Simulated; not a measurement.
# Timings for SnSiS: r²SCAN, CCSD(T) and more

SnSiS (SMILES [Si]1=[Sn-][S]1) has 3 atoms, and is taken here with a charge of −1 and with spin multiplicity 2. A run at the CCSD(T)/def2-SVPD level (83 basis functions) took 84 s, on 1 thread of an AMD EPYC (Zen 3).

Neighbour distances: Sn–S 2.63 Å, Sn–Si 2.59 Å, Si–S 2.21 Å. Single points, run with an electronic-structure code. Settings: unrestricted; core potential. Each one ran with 1 thread of an AMD EPYC (Zen 3).

| Method | Basis | Energy (hartree) | Correlation energy (hartree) | Wall time | Notes |
| --- | --- | --- | --- | --- | --- |
| PBE0 | def2-TZVPD (145 functions) | −901.83772 | – | 35 s | also forces |
| MP2 | def2-TZVPPD (155 functions) | −900.47449 | −0.58178 | 2.0 min | 14 frozen orbitals |
| CCSD(T) | def2-SVPD (83 functions) | −900.02652 | −0.37008 | 84 s | 14 frozen orbitals |

No ratio to PBE0/def2-TZVPD is drawn for MP2/def2-TZVPPD or CCSD(T)/def2-SVPD, since the runs differ in settings. ⟨S²⟩ of the unrestricted determinant reaches 0.98, against 0.75 for a pure spin state. The T1 diagnostic reaches 0.048, so coupled cluster is less dependable here than usual.

Another geometry was used too. Neighbour distances: Sn–S 2.56 Å, Sn–Si 2.47 Å, Si–S 2.28 Å. Single point, run with an electronic-structure code. Settings: def2-SVPD (83 functions); unrestricted; no search from other starts; core potential. r²SCAN-D4 took 11 s on 1 thread of an AMD EPYC (Zen 3). Result: energy −901.88364 hartree.

The highest filled level lies above zero in at least one run, where the extra charge is then held only by the finite basis.

The CCSD(T)/def2-SVPD run was launched with `dft run input.yaml --threads 1 --pin off --max-ram 2610MiB --events-out events.jsonl --progress --plain --runs-dir runs`.

Each time is the wall time of a single run on a host shared with other jobs, which makes it rough. The program was a development build of December 2026, and later builds may differ in speed. Unless noted, its times include a search for a lower state from other starts. Results belong to these settings; their convergence is not shown here.
